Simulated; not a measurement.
YbZn2As2 at 3 levels of theory: results, times and hardware

The system is a crystal of composition YbZn2As2. A relaxation of cell and atoms at the r²SCAN level (5 atoms, 9×9×6 k mesh) took 38 s, on 8 threads of an Intel Xeon Platinum 8259CL (Cascade Lake). Every run below took under a minute.

Starting cell: 5 atoms, space group P-3m1, edges of 4.198, 4.198 and 6.988 Å, angles of 90°, 90° and 120°, 21.33 Å³ per atom. Relaxations of cell and atoms, run with an electronic-structure code. Further output: fields on a grid. Settings: a 9×9×6 k mesh; no spin polarisation.

Method  Basis        Relaxed volume (Å³/atom)  Gap (eV)  Wall time  Hardware
PBE     PAW, 420 eV  20.98                     none      12 s       8 threads, Intel Xeon 6975P-C (Granite Rapids)
PBEsol  PAW, 420 eV  19.79                     none      11 s       8 threads, Intel Xeon 6975P-C (Granite Rapids)
r²SCAN  PAW, 500 eV  20.38                     none      38 s       8 threads, Intel Xeon Platinum 8259CL (Cascade Lake)

No ratio to PBE is drawn for r²SCAN, since the runs differ in hardware and settings.

The r²SCAN run was launched with:
    dft run input.yaml --threads 8 --pin off --max-ram 14336MiB --backend cpu --events-out ev --progress --plain --runs-dir out

Times are wall-clock times, each measured once on a host shared with other jobs, which makes it rough. The times of the program are those of a development build of December 2026. Results belong to these settings; their convergence is not shown here.
